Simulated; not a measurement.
# The cost of calculations on CaZrS3

The system is a crystal of composition CaZrS3. A run at the HSE06 level (20 atoms, 2×2×2 k mesh) took 92 s, on one NVIDIA H100 GPU and 2 threads of an AMD EPYC 7R13 (Zen 3). Every run below took under five minutes.

Cell: 20 atoms, space group Pnma, edges of 7.055, 9.622 and 6.557 Å, angles of 90°, 22.25 Å³ per atom. Single points with forces, stress and bands on a path, computed with an electronic-structure code. Settings: no spin polarisation. Hardware for each run: one NVIDIA H100 GPU and 2 threads of an AMD EPYC 7R13 (Zen 3).

| Method | Basis | k mesh | Gap (eV) | Pressure (GPa) | Largest force (eV/Å) | Wall time | Notes |
| --- | --- | --- | --- | --- | --- | --- | --- |
| PBE | PAW, 420 eV | 4×4×4 | 1.23 | 0.5 | 0.017 | 14 s |  |
| r²SCAN | PAW, 500 eV | 4×4×4 | 1.55 | 0.0 | 0.005 | 25 s | also fields on a grid |
| HSE06 | PAW, 420 eV | 2×2×2 | 2.01 | −0.5 | 0.078 | 92 s |  |
| PBE0 | PAW, 420 eV | 2×2×2 | 2.69 | −0.5 | 0.071 | 94 s | also fields on a grid |

No ratio to PBE is drawn for r²SCAN, HSE06 or PBE0, since the runs differ in settings.

Starting cell: 20 atoms, space group Pnma, edges of 7.066, 9.645 and 6.577 Å, angles of 90°, 22.41 Å³ per atom. Relaxation of cell and atoms, computed with an electronic-structure code. Settings: plane waves to 500 eV with PAW; a 4×4×4 k mesh; no spin polarisation. r²SCAN took 26 s on one NVIDIA H100 GPU and 2 threads of an AMD EPYC 7R13 (Zen 3). Result: relaxed volume 22.25 Å³/atom, gap 1.55 eV.

Times are wall-clock times, each measured once on a shared host, where other jobs can slow it. Other jobs may have used the GPU too. The times of the program are those of a development build of December 2026. Gaps are read on the k mesh, which can miss the band edges. The results hold for the settings shown, and need not be converged.
